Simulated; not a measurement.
# Timings for Y4N2S3: PBE and r²SCAN

The system is a crystal of composition Y4N2S3. A run at the r²SCAN level (18 atoms, 4×2×7 k mesh) needed 76 s, on 2 threads of an Arm Neoverse V2. Every run below took under five minutes.

Cell: 18 atoms, space group Pnnm, edges of 6.596, 14.707 and 3.827 Å, angles of 90°, 20.63 Å³ per atom. Single points with forces, stress, populations and field gradients, computed with an electronic-structure code. Settings: a 4×2×7 k mesh; no spin polarisation. Hardware for each run: 2 threads of an Arm Neoverse V2.

| Method | Basis | Gap (eV) | Pressure (GPa) | Largest force (eV/Å) | Wall time | Notes |
| --- | --- | --- | --- | --- | --- | --- |
| PBE | PAW, 420 eV | 1.30 | −0.9 | 0.147 | 43 s | also fields on a grid |
| r²SCAN | PAW, 500 eV | 1.58 | −1.4 | 0.213 | 76 s |  |

No ratio is drawn from the two times, since the runs differ in settings.

The r²SCAN run was launched with `dft run input.yaml --threads 2 --pin off --max-ram 5120MiB --backend cpu --events-out ev --progress --plain --runs-dir out`.

Each time is the wall time of a single run on a host shared with other jobs, which makes it rough. The program was a development build of December 2026, and later builds may differ in speed. Gaps are read on the k mesh, which can miss the band edges. The results hold for the settings shown, and need not be converged.
